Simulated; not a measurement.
# Timings for CH6AlNOSi: PBE, CCSD(T) and more

CH6AlNOSi (SMILES O=C[N]([AlH2])[SiH3]) has 11 atoms, and is taken here as neutral and with spin multiplicity 1. A run at the CCSD(T)/def2-TZVPP level (261 basis functions) needed 2.5 min, on 4 threads of an Arm Neoverse V1. Every run below took under five minutes.

Neighbour distances include: Si–N 1.77 Å, Al–N 1.81 Å, C–O 1.21 Å, C–N 1.37 Å. Single points, run with an electronic-structure code. Each one ran with 4 threads of an Arm Neoverse V1.

| Method | Basis | Energy (hartree) | Correlation energy (hartree) | HOMO–LUMO gap (eV) | Dipole (D) | Wall time | Notes |
| --- | --- | --- | --- | --- | --- | --- | --- |
| PBE-D4 | def2-TZVPP (261 functions) | −703.26096 | – | 3.91 | 2.66 | 2.8 s | also forces |
| r²SCAN-D4 | def2-TZVPP (261 functions) | −703.60050 | – | 4.53 | 2.78 | 6.0 s | also forces |
| PBE0-D4 | def2-TZVPP (261 functions) | −703.31705 | – | 6.26 | – | 3.6 s |  |
| ωB97M-V | def2-TZVPP (261 functions) | −703.64216 | – | 10.29 | 2.92 | 13 s | also forces |
| ωB97X-V | def2-TZVPP (261 functions) | −703.60490 | – | 10.60 | – | 9.0 s |  |
| B2PLYP | def2-TZVPP (261 functions) | −703.38153 | – | – | – | 6.5 s | 13 frozen orbitals |
| MP2 | def2-QZVPP (491 functions) | −702.54875 | −0.85699 | – | – | 24 s | 13 frozen orbitals |
| CCSD(T) | def2-TZVPP (261 functions) | −702.54032 | −0.87303 | – | – | 2.5 min | 13 frozen orbitals |

On like hardware and at like settings, r²SCAN-D4/def2-TZVPP took about 2.1 times as long as PBE-D4/def2-TZVPP, and ωB97M-V/def2-TZVPP about 4.6 times. No ratio to PBE-D4/def2-TZVPP is drawn for the other higher levels, since the runs differ in settings.

The CCSD(T)/def2-TZVPP run was launched with `dft run in.yaml --threads 4 --pin off --events-out ev --progress --plain --max-ram 10444MiB`.

Each time is the wall time of a single run on a host shared with other jobs, which makes it rough. The times of the program are those of a development build of December 2026. Unless noted, its times include a search for a lower state from other starts. Results belong to these settings; their convergence is not shown here.
